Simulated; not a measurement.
# How long does r²SCAN50 take for CH5NSSi?

CH5NSSi has 9 atoms, and is taken here with a charge of +1 and with spin multiplicity 2. A run at the r²SCAN50/x2c-TZVPPall level (216 basis functions) needed 34 s, on 2 threads of an Arm Neoverse V2. Every run below took under a minute.

Neighbour distances include: C–S 1.63 Å, Si–N 1.75 Å, C–N 1.35 Å, Si–H 1.48 Å. Single points with forces, run with an electronic-structure code. Settings: unrestricted. Each one ran with 2 threads of an Arm Neoverse V2.

| Method | Basis | Energy (hartree) | Wall time |
| --- | --- | --- | --- |
| SVWN5 | cc-pVTZ (198 functions) | −779.95406 | 8.5 s |
| r²SCAN50 | x2c-TZVPPall (216 functions) | −784.89379 | 34 s |

No ratio is drawn from the two times, since the runs differ in settings.

The r²SCAN50/x2c-TZVPPall run was launched with `dft run in.yaml --threads 2 --pin off --events-out ev --progress --plain --max-ram 4352MiB`.

Each time is the wall time of a single run on a shared host, where other jobs can slow it. The program was a development build of December 2026, and later builds may differ in speed. Unless noted, its times include a search for a lower state from other starts. The results hold for the settings shown, and need not be converged.
